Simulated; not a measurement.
# How long does B2PLYP take for Sn3F5?

Sn3F5 has 8 atoms, and is taken here with a charge of +1 and with spin multiplicity 3, which need not be its ground state. A run at the B2PLYP/def2-TZVP level (305 basis functions) finished in 32 s, on 4 threads of an Intel Xeon Platinum 8375C (Ice Lake), building on an earlier run.

Neighbour distances: Sn–Sn 3.14 to 3.42 Å, Sn–F 2.13 to 2.24 Å. Single points, computed with an electronic-structure code. Settings: def2-TZVP (305 functions); unrestricted; no search from other starts; core potential. Each one ran with 4 threads of an Intel Xeon Platinum 8375C (Ice Lake).

| Method | Energy (hartree) | Wall time | Notes |
| --- | --- | --- | --- |
| PBE-D4 | −1141.85263 | 8.5 s | started from an earlier run |
| PBE0-D4 | −1141.82854 | 86 s |  |
| B2PLYP | −1141.39991 | 32 s | 17 frozen orbitals; started from an earlier run |

No ratio to PBE-D4 is drawn for PBE0-D4 or B2PLYP, because of different settings or a start from an earlier run.

The B2PLYP run was launched with `dft run in.yaml --threads 4 --pin off --events-out ev --progress --plain --max-ram 6963MiB`.

Each time is the wall time of a single run on a shared host, where other jobs can slow it. The program was a development build of December 2026, and later builds may differ in speed. Results belong to these settings; their convergence is not shown here.
